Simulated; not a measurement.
# DyAgB4F16: results and run times by method

The system is a periodic cell of composition DyAgB4F16. A run at the r²SCAN level (22 atoms, 5×4×3 k mesh) took 4.6 min, on one NVIDIA H100 GPU and 2 threads of an AMD EPYC 7R13 (Zen 3). Every run below took under ten minutes.

Cell: 22 atoms, space group P1, edges of 5.407, 6.876 and 9.519 Å, angles of 81°, 87.3° and 90.1°, 15.87 Å³ per atom. Single points with forces, stress and bands on a path, computed with an electronic-structure code. Settings: a 5×4×3 k mesh; spin-polarised.
- PBE (plane waves to 420 eV with PAW): 6.8 min on 8 threads of an Arm Neoverse V1; gap 0.38 eV, pressure 0.6 GPa, net moment 4.98 μB
- PBEsol (plane waves to 420 eV with PAW): 6.2 min on 8 threads of an Arm Neoverse V1; pressure −1.6 GPa, net moment 4.98 μB
- r²SCAN (plane waves to 500 eV with PAW): 4.6 min on one NVIDIA H100 GPU and 2 threads of an AMD EPYC 7R13 (Zen 3); gap 0.95 eV, pressure −2.4 GPa, net moment 5.00 μB

No ratio to PBE is drawn for r²SCAN, since the runs differ in hardware and settings.

Times are wall-clock times, each measured once on a host shared with other jobs, which makes it rough. Other jobs may have used the GPU too. The times of the program are those of a development build of December 2026. With spin, its times can include a search for a lower state. Gaps are read on the k mesh, which can miss the band edges. Some runs may not have reached the lowest state. The results hold for the settings shown, and need not be converged.
